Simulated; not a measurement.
# The cost of calculations on Cd3AsI3

The system is a crystal of composition Cd3AsI3. A relaxation of cell and atoms at the r²SCAN+rVV10 level (7 atoms, 4×4×4 k mesh) took 84 s, on 4 threads of an Arm Neoverse V1. Every run below took under five minutes.

Starting cell: 7 atoms, space group R3m, edges of 6.260 Å, angles of 91.3°, 35.01 Å³ per atom. Relaxation of cell and atoms, run with an electronic-structure code. Settings: plane waves to 500 eV with PAW; a 4×4×4 k mesh; no spin polarisation. r²SCAN+rVV10 took 84 s on 4 threads of an Arm Neoverse V1. Result: relaxed volume 35.63 Å³/atom, gap 1.89 eV.

Starting cell: 7 atoms, space group R3m, edges of 6.710 Å, angles of 104.4°, 38.24 Å³ per atom. Relaxation of cell and atoms, run with an electronic-structure code. Settings: plane waves to 420 eV with PAW; a 4×4×4 k mesh; no spin polarisation. PBEsol took 3.2 min on 4 threads of an Arm Neoverse V1. Result: relaxed volume 35.01 Å³/atom, gap 1.46 eV.

The r²SCAN+rVV10 run was launched with `dft run input.yaml --threads 4 --pin off --max-ram 4608MiB --backend cpu --events-out ev --progress --plain --runs-dir out`.

Times are wall-clock times, each measured once on a shared host, where other jobs can slow it. The times of the program are those of a development build of December 2026. Gaps are read on the k mesh, which can miss the band edges. The results hold for the settings shown, and need not be converged.
